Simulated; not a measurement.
# What HF and r²SCAN cost for CHBClGa

CHBClGa has 5 atoms, and is taken here as neutral and with spin multiplicity 1. A run at the r²SCAN-D4/def2-SVP level (83 basis functions) finished in 0.80 s, on 1 thread of an AMD EPYC 9R45 (Zen 5). Every run below took under ten seconds.

Neighbour distances include: Ga–Cl 2.62 Å, Ga–C 2.27 Å, Ga–B 2.52 Å, B–Cl 1.72 Å. Single points, computed with an electronic-structure code. Each one ran with 1 thread of an AMD EPYC 9R45 (Zen 5).

| Method | Basis | Energy (hartree) | Wall time | Notes |
| --- | --- | --- | --- | --- |
| r²SCAN-D4 | def2-SVP (83 functions) | −2448.06127 | 0.80 s | no search from other starts |
| HF | STO-3G (38 functions) | −2417.67895 | 0.40 s |  |

No ratio is drawn from the two times, since the runs differ in settings.

The r²SCAN-D4/def2-SVP run was launched with `dft run input.yaml --threads 1 --pin off --max-ram 2610MiB --events-out events.jsonl --progress --plain --runs-dir runs`.

Each time is the wall time of a single run on a shared host, where other jobs can slow it. The times of the program are those of a development build of December 2026. Unless noted, its times include a search for a lower state from other starts. The results hold for the settings shown, and need not be converged.
